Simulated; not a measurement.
# The cost of calculations on LiSiH2S

LiSiH2S has 5 atoms, and is taken here as neutral and with spin multiplicity 2. A geometry optimisation at the PBE0-D4/def2-TZVP level (100 basis functions) took 60 s, on 2 threads of an Arm Neoverse V2. Every run below took under five minutes.

Neighbour distances at the start include: Si–S 2.09 Å, Li–S 2.30 Å, Li–Si 2.67 Å, Si–H 1.63 Å. Geometry optimisation, computed with an electronic-structure code. Settings: def2-TZVP (100 functions); unrestricted. PBE0-D4 took 60 s on 2 threads of an Arm Neoverse V2. Result: energy −696.14973 hartree, dipole 5.12 D.

Neighbour distances at the start include: Si–S 2.31 Å, Li–S 2.29 Å, Li–Si 2.45 Å, Si–H 1.58 Å. Geometry optimisation, computed with an electronic-structure code. Settings: def2-SVP (55 functions); unrestricted. PBE-D4 took 16 s on 2 threads of an Arm Neoverse V2. Result: energy −695.80153 hartree, dipole 3.38 D.

The PBE0-D4/def2-TZVP run was launched with `dft run in.yaml --threads 2 --pin off --events-out ev --progress --plain --max-ram 4352MiB`.

Each time is the wall time of a single run on a shared host, where other jobs can slow it. The times of the program are those of a development build of December 2026. Unless noted, its times include a search for a lower state from other starts. The results hold for the settings shown, and need not be converged.
